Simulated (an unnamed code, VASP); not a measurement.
# AlB3P4 at 4 levels of theory: results, times and hardware

The system is a crystal of composition AlB3P4. A run at the HSE06 level (8 atoms, 4×4×4 k mesh) finished in 1.7 min in the unnamed code, on 4 threads of an Arm Neoverse V2.

Cell: 8 atoms, space group Cm, edges of 5.862, 5.862 and 5.926 Å, angles of 99°, 99° and 33.2°, 13.75 Å³ per atom. Single points with forces, stress and bands on a path, run with the unnamed code. Settings: no spin polarisation. Hardware for each run: 4 threads of an Arm Neoverse V2.

| Method | Basis | k mesh | Gap (eV) | Pressure (GPa) | Largest force (eV/Å) | Wall time | Notes |
| --- | --- | --- | --- | --- | --- | --- | --- |
| PBE | PAW, 420 eV | 8×8×4 | 0.53 | 1.1 | 0.166 | 9.1 s | also fields on a grid |
| r²SCAN | PAW, 500 eV | 8×8×4 | 0.75 | 0.0 | 0.001 | 13 s |  |
| HSE06 | PAW, 420 eV | 4×4×4 | 1.24 | −0.9 | 0.117 | 1.7 min |  |
| PBE0 | PAW, 420 eV | 4×4×4 | 1.93 | −1.1 | 0.107 | 1.7 min |  |

No ratio to PBE is drawn for r²SCAN, HSE06 or PBE0, since the runs differ in settings.

Starting cell: 8 atoms, space group Cm, edges of 5.877, 5.877 and 5.943 Å, angles of 99°, 99° and 33.2°, 13.86 Å³ per atom. Relaxation of cell and atoms, computed with VASP 6.6.1. Settings: plane waves to 550 eV with PAW (Al, B, P); an 8×8×4 k mesh; no spin polarisation; r²SCAN. Result: relaxed volume 13.71 Å³/atom, gap 0.76 eV.

r²SCAN includes a first relaxation with PBE.

The HSE06 run was launched with `dft run input.yaml --threads 4 --pin off --max-ram 6451MiB --backend cpu --events-out ev --progress --plain --runs-dir out`.

Times are wall-clock times, each measured once on a host shared with other jobs, which makes it rough. The times of the unnamed code are those of a development build of December 2026. Gaps are read on the k mesh, which can miss the band edges. Results belong to these settings; their convergence is not shown here.
